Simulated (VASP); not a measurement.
# What PBE and r²SCAN cost for Sn8O16

The system is a supercell of composition Sn8O16 with a charge of +1 per cell. A run at the r²SCAN+U level (24 atoms, 3×3×3 shifted k mesh) finished in 5.6 min in VASP, on one NVIDIA H100 GPU and 4 MPI ranks on an AMD EPYC 7R13 (Zen 3). Every run below took under ten minutes.

Cell: 24 atoms, edges of 6.775, 6.775 and 6.324 Å, angles of 90°, 12.10 Å³ per atom. Single point with forces, stress and populations, computed with VASP 6.6.1. Settings: plane waves to 580 eV with PAW (O, Sn_d); a 3×3×3 shifted k mesh; spin-polarised. r²SCAN+U (U = 6.03 eV on O) took 5.6 min on one NVIDIA H100 GPU and 4 MPI ranks on an AMD EPYC 7R13 (Zen 3). Result: largest force 2.477 eV/Å, net moment 1.00 μB.

The forces show that the atoms are well away from equilibrium. The time of r²SCAN+U includes a first step with PBE, which took 2.9 min. A busy host probably lengthened the run of r²SCAN+U.

Another structure of this composition: 24 atoms, edges of 6.649, 6.649 and 6.206 Å, angles of 90°, 11.43 Å³ per atom. Single point with forces, stress and populations, computed with VASP 6.6.1. Settings: plane waves to 520 eV with PAW (O, Sn_d); a 3×3×3 shifted k mesh; spin-polarised. PBE+U (U = 7.06 eV on O) took 5.7 min on one NVIDIA H100 GPU and 4 MPI ranks on an AMD EPYC 7R13 (Zen 3). Result: largest force 2.060 eV/Å, net moment 1.00 μB.

The forces show that the atoms are well away from equilibrium. A busy host probably lengthened the run of PBE+U.

Each step of the r²SCAN+U run was launched with `mpirun -np 4 vasp_std > vasp.out`.

Times are wall-clock times, each measured once on a shared host, where other jobs can slow it. Other jobs may have used the GPU too. Results belong to these settings; their convergence is not shown here.
